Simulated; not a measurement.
# The cost of calculations on C2HFI2

C2HFI2 has 6 atoms, and is taken here with a charge of −1 and with spin multiplicity 2. A run at the ωB97M-V/def2-TZVPD level (241 basis functions) needed 86 s, on 4 threads of an Arm Neoverse V1. Every run below took under five minutes.

Neighbour distances: C–I 2.07 Å, C–F 1.33 Å, C–C 1.33 Å, C–H 1.08 Å. Single point with forces, computed with an electronic-structure code. Settings: def2-SVP (99 functions); unrestricted; no search from other starts; core potential. r²SCAN50-D3(BJ)-ATM took 5.0 s on 4 threads of an Arm Neoverse V1. Result: energy −771.86988 hartree.

Another geometry was used too. Neighbour distances: C–I 2.12 to 2.14 Å, C–F 1.32 Å, C–C 1.28 Å, C–H 1.06 Å. The geometry need not be a minimum. Single point with forces, computed with an electronic-structure code. Settings: def2-TZVPD (241 functions); unrestricted; core potential. ωB97M-V took 86 s on 4 threads of an Arm Neoverse V1. Result: energy −772.02737 hartree.

The ωB97M-V/def2-TZVPD run was launched with `dft run in.yaml --threads 4 --pin off --events-out ev --progress --plain --max-ram 10444MiB`.

Each time is the wall time of a single run on a host shared with other jobs, which makes it rough. The program was a development build of December 2026, and later builds may differ in speed. Unless noted, its times include a search for a lower state from other starts. The results hold for the settings shown, and need not be converged.
